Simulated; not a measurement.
# What HF and r²SCAN cost for LiPNH

LiPNH has 4 atoms, and is taken here as neutral and with spin multiplicity 1. A run at the r²SCAN-D4/def2-SVP level (46 basis functions) finished in 0.68 s, on 1 thread of an Intel Xeon Platinum 8488C (Sapphire Rapids). Every run below took under ten seconds.

Neighbour distances: P–N 1.46 Å, Li–P 2.63 Å, Li–N 2.30 Å, Li–H 1.41 Å. Single points, computed with an electronic-structure code. Each run used 1 thread of an Intel Xeon Platinum 8488C (Sapphire Rapids).

| Method | Basis | Energy (hartree) | Wall time | Notes |
| --- | --- | --- | --- | --- |
| r²SCAN-D4 | def2-SVP (46 functions) | −403.93832 | 0.68 s | no search from other starts |
| HF | STO-3G (20 functions) | −398.51869 | 0.08 s |  |

No cost ratio is given, since the runs differ in settings.

The r²SCAN-D4/def2-SVP run was launched with `dft run input.yaml --threads 1 --pin off --max-ram 2610MiB --events-out events.jsonl --progress --plain --runs-dir runs`.

Each time is the wall time of a single run on a shared host, where other jobs can slow it. The times of the program are those of a development build of December 2026. Unless noted, its times include a search for a lower state from other starts. Results belong to these settings; their convergence is not shown here.
